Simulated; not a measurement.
# Timings for SnSiOF2: PBE0, MP2 and more

SnSiOF2 has 5 atoms, and is taken here as neutral and with spin multiplicity 1. A run at the MP2/def2-TZVPP level (185 basis functions) took 7.8 s, on 1 thread of an Arm Neoverse V2.

Neighbour distances include: Sn–Si 3.07 Å, Sn–F 1.98 Å, Sn–O 2.13 Å, Si–F 1.77 Å. Single points, run with an electronic-structure code. Settings: core potential. Each one ran with 1 thread of an Arm Neoverse V2.
- PBE0 (def2-TZVPD, 219 functions; also forces): 16 s; energy −778.61436 hartree, HOMO–LUMO gap 5.42 eV, dipole 2.92 D
- MP2 (def2-TZVPP, 185 functions; 12 frozen orbitals): 7.8 s; energy −777.45691 hartree, correlation energy −1.14392 hartree
- CCSD(T) (def2-SVP, 86 functions; 12 frozen orbitals): 12 s; energy −776.60877 hartree, correlation energy −0.76520 hartree

No ratio to PBE0/def2-TZVPD is drawn for MP2/def2-TZVPP or CCSD(T)/def2-SVP, since the runs differ in settings.

The MP2/def2-TZVPP run was launched with `dft run input.yaml --threads 1 --pin off --max-ram 2610MiB --events-out events.jsonl --progress --plain --runs-dir runs`.

Each time is the wall time of a single run on a host shared with other jobs, which makes it rough. The program was a development build of December 2026, and later builds may differ in speed. Unless noted, its times include a search for a lower state from other starts. The results hold for the settings shown, and need not be converged.
